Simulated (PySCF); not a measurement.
# Timings for CH7BP2: LDA and ωB97X-D

CH7BP2 (SMILES CB(P)P) has 11 atoms, and is taken here as neutral and with spin multiplicity 1. An NMR calculation at the ωB97X-D/pcSseg-1 level (117 basis functions) took 8.2 s in PySCF, on 1 thread of an Intel Xeon Platinum 8488C (Sapphire Rapids).

Neighbour distances: B–P 1.89 Å, B–C 1.58 Å, P–H 1.38 Å, C–H 1.09 Å. NMR calculations, computed with PySCF 2.14.0 (with in-house routines). Settings: pcSseg-1 (117 functions); density fitting. Hardware for each run: 1 thread of an Intel Xeon Platinum 8488C (Sapphire Rapids).
- LDA: 12 s; mean C shielding 163.9 ppm, mean H shielding 28.92 ppm, HOMO–LUMO gap 3.96 eV
- ωB97X-D (continuum solvent, dimethylsulfoxide): 8.2 s; mean C shielding 170.1 ppm, mean H shielding 29.63 ppm, HOMO–LUMO gap 9.75 eV

No ratio is drawn from the two times, since the runs differ in settings.

Times are wall-clock times, each measured once on a host shared with other jobs, which makes it rough. The results hold for the settings shown, and need not be converged.
